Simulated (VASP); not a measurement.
# Ni3InN: results and run times by method

The system is a crystal of composition Ni3InN. A run at the r²SCAN+U level (5 atoms, 7×7×7 k mesh) took 3.4 min in VASP, with 1 MPI rank on an Intel Xeon Platinum 8559C (Emerald Rapids). Every run below took under five minutes.

Cell: 5 atoms, space group Pm-3m, edges of 3.840 Å, angles of 90°, 11.32 Å³ per atom. Single points with populations, computed with VASP 6.6.1. Settings: a 7×7×7 k mesh; spin-polarised.

| Method | Basis | Gap (eV) | Pressure (GPa) | Wall time | Hardware | Notes |
| --- | --- | --- | --- | --- | --- | --- |
| LDA | PAW (In_d, N, Ni), 520 eV | none | −9.3 | 40 s | 1 MPI rank, AMD EPYC 9R45 (Zen 5) |  |
| PBE | PAW (In_d, N, Ni), 520 eV | none | 5.8 | 1.8 min | 1 MPI rank, Intel Xeon Platinum 8488C (Sapphire Rapids) |  |
| r²SCAN+U | PAW (In_d, N, Ni), 660 eV | none | −10.4 | 3.4 min | 1 MPI rank, Intel Xeon Platinum 8559C (Emerald Rapids) | U = 6 eV on Ni; also fields on a grid |

No ratio to PBE is drawn for r²SCAN+U, since the runs differ in hardware and settings. The time of r²SCAN+U includes a first step with PBE, which took 61 s.

Each step of the r²SCAN+U run was launched with `mpirun -np 1 vasp_std > vasp.out`.

Times are wall-clock times, each measured once on a host shared with other jobs, which makes it rough. The results hold for the settings shown, and need not be converged.
